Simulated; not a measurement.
# ZnAl48N48 at 3 levels of theory: results, times and hardware

The system is a supercell of composition ZnAl48N48 with a charge of +2 per cell. A run at the HSE06 level (97 atoms, 1×1×1 shifted k mesh) took 83 s, on 8 threads of an Intel Xeon 6975P-C (Granite Rapids), building on an earlier run. Every run below took under five minutes.

Cell: 97 atoms, edges of 10.842, 10.842 and 10.035 Å, angles of 90°, 90° and 120°, 10.53 Å³ per atom. Single points with forces, computed with an electronic-structure code. Settings: no spin polarisation. Each run used 8 threads of an Intel Xeon 6975P-C (Granite Rapids).
- PBE (plane waves to 420 eV with PAW (an earlier set); 2×2×2 shifted mesh; started from an earlier run; also populations and analysis of states): 25 s; gap 4.42 eV, largest force 0.013 eV/Å
- r²SCAN (plane waves to 500 eV with PAW (an earlier set); 1×1×1 shifted mesh): 11 s; gap 5.18 eV, largest force 0.168 eV/Å
- HSE06 (plane waves to 420 eV with PAW (an earlier set); 1×1×1 shifted mesh; started from an earlier run; also populations and analysis of states): 83 s; gap 6.08 eV, largest force 0.200 eV/Å

No ratio to PBE is drawn for r²SCAN or HSE06, since the runs differ in settings.

The HSE06 run was launched with `dft run input.yaml --threads 8 --pin off --max-ram 18841MiB --backend cpu --events-out ev --progress --plain --runs-dir out`.

Times are wall-clock times, each measured once on a shared host, where other jobs can slow it. The times of the program are those of a development build of December 2026. Gaps lie between the cell's highest filled and lowest empty level on the k mesh. The results hold for the settings shown, and need not be converged.
